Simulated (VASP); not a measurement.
# Timings for YSi: PBE, r²SCAN and more

The system is a crystal of composition YSi. A run at the r²SCAN level (2 atoms, 10×10×10 k mesh) needed 87 s in VASP, with 1 MPI rank on an AMD EPYC (Zen 5).

Cell: 2 atoms, space group Pm-3m, edges of 3.540 Å, angles of 90°, 22.19 Å³ per atom. Single points, computed with VASP 6.6.1. Settings: a 10×10×10 k mesh; no spin polarisation.

| Method | Basis | Gap (eV) | Pressure (GPa) | Wall time | Hardware | Notes |
| --- | --- | --- | --- | --- | --- | --- |
| PBE | PAW (Si, Y_sv), 500 eV | none | −0.1 | 37 s | 1 MPI rank, Intel Xeon Platinum 8481C (Sapphire Rapids) | also fields on a grid |
| PBEsol | PAW (Si, Y_sv), 500 eV | none | −2.8 | 34 s | 1 MPI rank, Intel Xeon Platinum 8481C (Sapphire Rapids) | also fields on a grid |
| r²SCAN | PAW (Si, Y_sv), 550 eV | none | 0.4 | 87 s | 1 MPI rank, AMD EPYC (Zen 5) |  |

No ratio to PBE is drawn for r²SCAN, since the runs differ in hardware and settings. The time of r²SCAN includes a first step with PBE, which took 21 s.

Each step of the r²SCAN run was launched with `mpirun -np 1 vasp_std > vasp.out`.

Times are wall-clock times, each measured once on a host shared with other jobs, which makes it rough. Results belong to these settings; their convergence is not shown here.
